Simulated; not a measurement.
The cost of calculations on C2H5NSe

C2H5NSe (SMILES C1NC[Se]1) has 9 atoms, and is taken here as neutral and with spin multiplicity 1. A run at the CCSD(T)/def2-TZVPP level (211 basis functions) took 33 s, on 4 threads of an Arm Neoverse V1. Every run below took under a minute.

Neighbour distances: C–Se 1.97 Å, C–N 1.46 Å, N–H 1.01 Å, C–H 1.09 to 1.10 Å. Single points, run with an electronic-structure code. Hardware for each run: 4 threads of an Arm Neoverse V1.

Method      Basis                       Energy (hartree)  Correlation energy (hartree)  HOMO–LUMO gap (eV)  Dipole (D)  Wall time  Notes
BLYP-D4     def2-TZVPP (211 functions)  −2535.52440       –                             3.28                –           1.6 s
revPBE-D4   def2-TZVPP (211 functions)  −2535.32063       –                             3.35                –           1.6 s
B97M-V      def2-TZVPP (211 functions)  −2535.08489       –                             3.91                –           7.5 s
r²SCAN-D4   def2-TZVPP (211 functions)  −2535.44223       –                             3.73                2.01        4.2 s      also forces
HSE06-D4    def2-TZVPP (211 functions)  −2535.09340       –                             4.66                –           2.6 s
PBE0-D4     def2-TZVPP (211 functions)  −2535.09822       –                             5.44                –           2.4 s
r²SCAN0-D4  def2-TZVPP (211 functions)  −2535.42060       –                             5.70                –           3.9 s
PBE-QIDH    def2-TZVPP (211 functions)  −2534.75544       –                             –                   –           4.5 s      12 frozen orbitals
MP2         def2-QZVPP (410 functions)  −2534.15272       −1.15862                      –                   –           19 s       12 frozen orbitals
RPA@PBE     def2-TZVPP (211 functions)  −2534.18760       −1.29436                      –                   –           4.0 s      12 frozen orbitals
CCSD(T)     def2-TZVPP (211 functions)  −2533.82144       −0.88091                      –                   –           33 s       12 frozen orbitals

At the same numerical settings on the same kind of machine, PBE-QIDH/def2-TZVPP took about 2.8 times as long as BLYP-D4/def2-TZVPP, RPA@PBE/def2-TZVPP about 2.5 times and CCSD(T)/def2-TZVPP about 20 times. No ratio to BLYP-D4/def2-TZVPP is drawn for r²SCAN-D4/def2-TZVPP or MP2/def2-QZVPP, since the runs differ in settings.

Each time is the wall time of a single run on a host shared with other jobs, which makes it rough. The times of the program are those of a development build of December 2026. Unless noted, its times include a search for a lower state from other starts. Results belong to these settings; their convergence is not shown here.
